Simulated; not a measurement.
# Al47GeO72: results and run times by method

The system is a supercell of composition Al47GeO72 with a charge of +1 per cell. A run at the HSE06 level (120 atoms, 1×1×1 shifted k mesh) finished in 11 min, on 7 threads of an Arm Neoverse V2.

Cell: 120 atoms, edges of 9.548, 9.548 and 13.014 Å, angles of 90°, 90° and 120°, 8.56 Å³ per atom. Single points with forces, populations and analysis of states, run with an electronic-structure code. Settings: no spin polarisation.

| Method | Basis | k mesh | Gap (eV) | Largest force (eV/Å) | Wall time | Hardware | Notes |
| --- | --- | --- | --- | --- | --- | --- | --- |
| PBE | PAW, 420 eV | 1×1×1 shifted | 5.60 | 0.131 | 3.5 s | 1 × NVIDIA H100 + 4 threads, AMD EPYC 7R13 (Zen 3) | symmetry off |
| PBEsol | PAW, 420 eV | 1×1×1 | 5.26 | 0.043 | 3.3 s | 1 × NVIDIA H100 + 4 threads, AMD EPYC 7R13 (Zen 3) |  |
| r²SCAN | PAW, 500 eV | 1×1×1 shifted | 6.34 | 0.167 | 6.6 s | 1 × NVIDIA H100 + 4 threads, AMD EPYC 7R13 (Zen 3) | symmetry off |
| HSE06 | PAW, 420 eV | 1×1×1 shifted | 7.56 | 0.253 | 11 min | 7 threads, Arm Neoverse V2 | symmetry off |
| HSE06 | PAW, 420 eV | 1×1×1 | 7.24 | 0.284 | 30 s | 1 × NVIDIA H100 + 4 threads, AMD EPYC 7R13 (Zen 3) |  |

No ratio to PBE is drawn for r²SCAN, HSE06 (CPU) or HSE06 (GPU), since the runs differ in hardware or settings. The gap is 1.96 eV wider with HSE06 (CPU) than with PBE.

The HSE06 (GPU) run was launched with `dft run in.yaml --threads 4 --pin off --max-ram 42750MiB --runs-dir r --events-out ev --progress --plain --backend cuda --devices 0, --max-vram 37GiB`.

Times are wall-clock times, each measured once on a shared host, where other jobs can slow it. Other jobs may have used the GPU too. The program was a development build of December 2026, and later builds may differ in speed. Gaps lie between the cell's highest filled and lowest empty level on the k mesh. The 1×1×1 mesh is coarse, and a denser one would cost more. Results belong to these settings; their convergence is not shown here.
